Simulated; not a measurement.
# HSeF: results and run times by method

HSeF has 3 atoms, and is taken here as neutral and with spin multiplicity 1. A run at the CCSD(T)/def2-QZVPP level (176 basis functions) needed 21 s, on 1 thread of an Arm Neoverse V1. Every run below took under a minute.

Neighbour distances: Se–F 2.02 Å, Se–H 1.47 Å. Single points, run with an electronic-structure code. Settings: def2-QZVPP (176 functions). Each one ran with 1 thread of an Arm Neoverse V1.

| Method | Energy (hartree) | Correlation energy (hartree) | HOMO–LUMO gap (eV) | Wall time | Notes |
| --- | --- | --- | --- | --- | --- |
| BLYP | −2502.09596 | – | – | 2.2 s |  |
| PBE | −2501.60318 | – | 1.54 | 2.1 s |  |
| B97M-V | −2501.56952 | – | – | 11 s |  |
| r²SCAN | −2501.99274 | – | – | 4.9 s |  |
| HF | −2499.89553 | – | – | 18 s | unrestricted |
| B3LYP | −2502.08993 | – | – | 3.5 s |  |
| PBE0 | −2501.66441 | – | 3.88 | 3.5 s |  |
| ωB97M-V | −2501.88273 | – | 8.37 | 9.5 s |  |
| B2PLYP | −2501.59029 | – | – | 10 s | 15 frozen orbitals |
| CCSD(T) | −2500.38611 | −0.49055 | – | 21 s | 15 frozen orbitals |

On like hardware and at like settings, ωB97M-V took about 4.5 times as long as PBE, B2PLYP about 4.7 times and CCSD(T) about 9.8 times.

The CCSD(T) run was launched with `dft run in.yaml --threads 1 --pin off --events-out ev --progress --plain --max-ram 2393MiB`.

Times are wall-clock times, each measured once on a host shared with other jobs, which makes it rough. The times of the program are those of a development build of December 2026. Unless noted, its times include a search for a lower state from other starts. The results hold for the settings shown, and need not be converged.
